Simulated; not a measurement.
# How long does CCSD(T) take for Li6H5?

Li6H5 has 11 atoms, and is taken here as neutral and with spin multiplicity 2. A run at the CCSD(T)/def2-TZVPP level (184 basis functions) took 5.0 min, on 4 threads of an Arm Neoverse V2, building on an earlier run. Every run below took under ten minutes.

Neighbour distances: Li–Li 2.47 to 2.85 Å, Li–H 1.70 to 1.87 Å. Single points, run with an electronic-structure code. Settings: unrestricted; no search from other starts; started from an earlier run. Each one ran with 4 threads of an Arm Neoverse V2.
- PBE-D4 (def2-TZVP, 114 functions; also forces): 1.3 s; energy −48.00903 hartree, dipole 2.19 D
- r²SCAN-D4 (def2-TZVP, 114 functions): 2.4 s; energy −48.12723 hartree
- CAM-B3LYP-D4 (def2-TZVP, 114 functions): 1.8 s; energy −48.10156 hartree
- PBE0-D4 (def2-TZVP, 114 functions): 1.4 s; energy −48.04371 hartree
- B2PLYP (def2-TZVP, 114 functions; no frozen orbitals): 1.6 s; energy −48.10370 hartree
- CCSD(T) (def2-TZVPP, 184 functions; no frozen orbitals): 5.0 min; energy −48.06423 hartree, correlation energy −0.40970 hartree

No ratio to PBE-D4/def2-TZVP is drawn for the higher levels, since the runs differ in settings.

The CCSD(T)/def2-TZVPP run was launched with `dft run in.yaml --threads 4 --pin off --events-out ev --progress --plain --max-ram 3916MiB`.

Each time is the wall time of a single run on a host shared with other jobs, which makes it rough. The program was a development build of December 2026, and later builds may differ in speed. The results hold for the settings shown, and need not be converged.
